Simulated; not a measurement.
# C3H10OSi3: results and run times by method

C3H10OSi3 (SMILES CC#C[SiH2][SiH2]O[SiH3]) has 17 atoms, and is taken here as neutral and with spin multiplicity 1. A run at the r²SCAN-D4/def2-SVP level (160 basis functions) needed 2.2 s, on 4 threads of an Arm Neoverse V1. Every run below took under ten seconds.

Neighbour distances include: Si–Si 2.30 Å, Si–O 1.61 to 1.63 Å, Si–C 1.85 Å, C–C 1.21 to 1.45 Å. Single points, computed with an electronic-structure code. Hardware for each run: 4 threads of an Arm Neoverse V1.

| Method | Basis | Energy (hartree) | Wall time | Notes |
| --- | --- | --- | --- | --- |
| r²SCAN-D4 | def2-SVP (160 functions) | −1063.43200 | 2.2 s | no search from other starts |
| HF | STO-3G (57 functions) | −1048.67983 | 0.22 s |  |

No ratio is drawn from the two times, since the runs differ in settings.

The r²SCAN-D4/def2-SVP run was launched with `dft run input.yaml --threads 4 --pin off --max-ram 7830MiB --events-out events.jsonl --progress --plain --runs-dir runs`.

Times are wall-clock times, each measured once on a host shared with other jobs, which makes it rough. The times of the program are those of a development build of December 2026. Unless noted, its times include a search for a lower state from other starts. Results belong to these settings; their convergence is not shown here.
